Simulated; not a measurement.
# Timings for SrTe: PBE, HSE06 and more

The system is a crystal of composition SrTe. A run at the HSE06 level (2 atoms, 4×4×4 k mesh) needed 15 s, on 2 threads of an Arm Neoverse V2.

Cell: 2 atoms, space group P-6m2, edges of 4.591, 4.591 and 4.220 Å, angles of 90°, 90° and 120°, 38.51 Å³ per atom. Single points with forces, stress, populations and fields on a grid, computed with an electronic-structure code. Settings: no spin polarisation. Each run used 2 threads of an Arm Neoverse V2.

| Method | Basis | k mesh | Gap (eV) | Pressure (GPa) | Wall time | Notes |
| --- | --- | --- | --- | --- | --- | --- |
| PBE | PAW, 420 eV | 10×10×8 | 1.86 | 0.0 | 28 s | also bands on a path, DOS and Bader charges |
| r²SCAN | PAW, 500 eV | 10×10×8 | 2.29 | −0.2 | 13 s |  |
| HSE06 | PAW, 420 eV | 4×4×4 | 2.65 | −0.3 | 15 s |  |

No ratio to PBE is drawn for r²SCAN or HSE06, since the runs differ in settings.

Starting cell: 2 atoms, space group P-6m2, edges of 4.642, 4.642 and 4.268 Å, angles of 90°, 90° and 120°, 39.83 Å³ per atom. Relaxation at fixed volume, run with an electronic-structure code. Further output: fields on a grid. Settings: plane waves to 500 eV with PAW; a 6×6×6 k mesh; no spin polarisation. r²SCAN took 17 s on 2 threads of an Arm Neoverse V1. Result: gap 2.32 eV.

The HSE06 run was launched with `dft run input.yaml --threads 2 --pin off --max-ram 2662MiB --backend cpu --events-out ev --progress --plain --runs-dir out`.

Each time is the wall time of a single run on a host shared with other jobs, which makes it rough. The times of the program are those of a development build of December 2026. Gaps are read on the k mesh, which can miss the band edges. The results hold for the settings shown, and need not be converged.
